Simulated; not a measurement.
# Be62YC32 at 2 levels of theory: results, times and hardware

The system is a supercell of composition Be62YC32. A run at the r²SCAN level (95 atoms, 1×1×1 shifted k mesh) took 31 s, on 8 threads of an Intel Xeon 6975P-C (Granite Rapids).

Starting cell: 95 atoms, edges of 8.621 Å, angles of 90°, 6.75 Å³ per atom. Relaxation of the atoms, computed with an electronic-structure code. Further output: populations. Settings: plane waves to 420 eV with PAW; a 1×1×1 shifted k mesh; spin-polarised; symmetry off. PBEsol took 2.1 min on 8 threads of an Intel Xeon 6975P-C (Granite Rapids). Result: gap 0.35 eV, net moment 1.00 μB.

Cell: 95 atoms, edges of 8.621 Å, angles of 90°, 6.75 Å³ per atom. Its atoms' positions may differ from those above. Single point with forces, populations, fields on a grid and analysis of states, run with an electronic-structure code. Settings: plane waves to 500 eV with PAW; a 1×1×1 shifted k mesh; spin-polarised; symmetry off. r²SCAN took 31 s on 8 threads of an Intel Xeon 6975P-C (Granite Rapids). Result: gap 0.65 eV, largest force 0.121 eV/Å, net moment 1.00 μB.

The r²SCAN run was launched with `dft run in.yaml --threads 8 --pin off --max-ram 13300MiB --runs-dir r --events-out ev --progress --plain`.

Each time is the wall time of a single run on a host shared with other jobs, which makes it rough. The times of the program are those of a development build of December 2026. With spin, its times can include a search for a lower state. Gaps lie between the cell's highest filled and lowest empty level on the k mesh. The 1×1×1 mesh is coarse, and a denser one would cost more. Results belong to these settings; their convergence is not shown here.
